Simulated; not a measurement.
# What PBE and HSE06 cost for TlSbO2

The system is a crystal of composition TlSbO2. A run at the HSE06 level (4 atoms, 4×4×2 k mesh) took 19 s, on 4 threads of an Intel Xeon Platinum 8259CL (Cascade Lake). Every run below took under a minute.

Cell: 4 atoms, space group P4/mmm, edges of 3.648, 3.648 and 4.948 Å, angles of 90°, 16.46 Å³ per atom. Single points, run with an electronic-structure code. Settings: no spin polarisation.

| Method | Basis | k mesh | Gap (eV) | Pressure (GPa) | Wall time | Hardware | Notes |
| --- | --- | --- | --- | --- | --- | --- | --- |
| PBE | PAW, 420 eV | 6×6×4 | none | 2.4 | 1.6 s | 4 threads, Intel Xeon Platinum 8259CL (Cascade Lake) | also forces and stress |
| r²SCAN | PAW, 500 eV | 6×6×4 | none | – | 15 s | 4 threads, Arm Neoverse N1 | also bands on a path and Wannier functions |
| HSE06 | PAW, 420 eV | 4×4×2 | none | −1.6 | 19 s | 4 threads, Intel Xeon Platinum 8259CL (Cascade Lake) | also forces and stress |

No ratio to PBE is drawn for r²SCAN or HSE06, since the runs differ in hardware or settings.

The HSE06 run was launched with `dft run input.yaml --threads 4 --pin off --max-ram 3686MiB --backend cpu --events-out ev --progress --plain --runs-dir out`.

Each time is the wall time of a single run on a shared host, where other jobs can slow it. The times of the program are those of a development build of December 2026. The 4×4×2 mesh is coarse, and a denser one would cost more. The results hold for the settings shown, and need not be converged.
